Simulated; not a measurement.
# What PBE and CCSD(T) cost for In2PBr3

In2PBr3 has 6 atoms, and is taken here as neutral and with spin multiplicity 1. A run at the CCSD(T)/def2-SVP level (166 basis functions) took 84 s, on 4 threads of an Arm Neoverse V2, building on an earlier run. Every run below took under five minutes.

Neighbour distances: In–In 3.23 Å, In–Br 2.49 to 2.77 Å, In–P 2.44 Å. Single points, computed with an electronic-structure code. Settings: no search from other starts; core potential; started from an earlier run. Each one ran with 4 threads of an Arm Neoverse V2.

| Method | Basis | Energy (hartree) | Correlation energy (hartree) | HOMO–LUMO gap (eV) | Dipole (D) | Wall time | Notes |
| --- | --- | --- | --- | --- | --- | --- | --- |
| PBE-D4 | def2-TZVP (281 functions) | −8443.02746 | – | 2.28 | – | 4.6 s |  |
| B97M-V | def2-TZVP (281 functions) | −8442.85197 | – | 2.65 | – | 19 s |  |
| r²SCAN-D4 | def2-TZVP (281 functions) | −8444.40233 | – | 2.62 | – | 14 s |  |
| CAM-B3LYP-D4 | def2-TZVP (281 functions) | −8444.65725 | – | 5.97 | – | 17 s |  |
| PBE0-D4 | def2-TZVP (281 functions) | −8443.31406 | – | 3.94 | 0.76 | 25 s | also forces |
| ωB97M-V | def2-TZVP (281 functions) | −8443.77104 | – | 7.64 | – | 41 s |  |
| MP2 | def2-TZVP (281 functions) | −8438.15291 | −1.51105 | – | – | 15 s | 40 frozen orbitals |
| RPA@PBE | def2-TZVP (281 functions) | −8438.72334 | −2.18904 | – | – | 16 s | 40 frozen orbitals |
| CCSD(T) | def2-SVP (166 functions) | −8436.56983 | −1.00668 | – | – | 84 s | 40 frozen orbitals |

No ratio to PBE-D4/def2-TZVP is drawn for the higher levels, because of different settings or a start from an earlier run.

The CCSD(T)/def2-SVP run was launched with `dft run in.yaml --threads 4 --pin off --events-out ev --progress --plain --max-ram 4787MiB`.

Each time is the wall time of a single run on a host shared with other jobs, which makes it rough. The program was a development build of December 2026, and later builds may differ in speed. Results belong to these settings; their convergence is not shown here.
